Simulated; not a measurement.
# C2H7FSSi: results and run times by method

C2H7FSSi (SMILES CC(F)([SiH3])S) has 12 atoms, and is taken here as neutral and with spin multiplicity 3, which need not be its ground state. A run at the ωB97/STO-3G level (40 basis functions) finished in 2.9 s, on 4 threads of an Arm Neoverse V2. Every run below took under ten seconds.

Neighbour distances include: C–S 1.80 Å, Si–C 1.92 Å, C–F 1.40 Å, C–C 1.51 Å. Single points, run with an electronic-structure code. Hardware for each run: 4 threads of an Arm Neoverse V2.
- wPBEh (def2-mTZVP, 122 functions; unrestricted): 4.1 s; energy −867.39521 hartree
- ωB97 (STO-3G, 40 functions; restricted open-shell): 2.9 s; energy −857.45296 hartree

No ratio is drawn from the two times, since the runs differ in settings.

The ωB97/STO-3G run was launched with `dft run in.yaml --threads 4 --pin off --events-out ev --progress --plain --max-ram 10444MiB`.

Each time is the wall time of a single run on a shared host, where other jobs can slow it. The times of the program are those of a development build of December 2026. Unless noted, its times include a search for a lower state from other starts. Results belong to these settings; their convergence is not shown here.
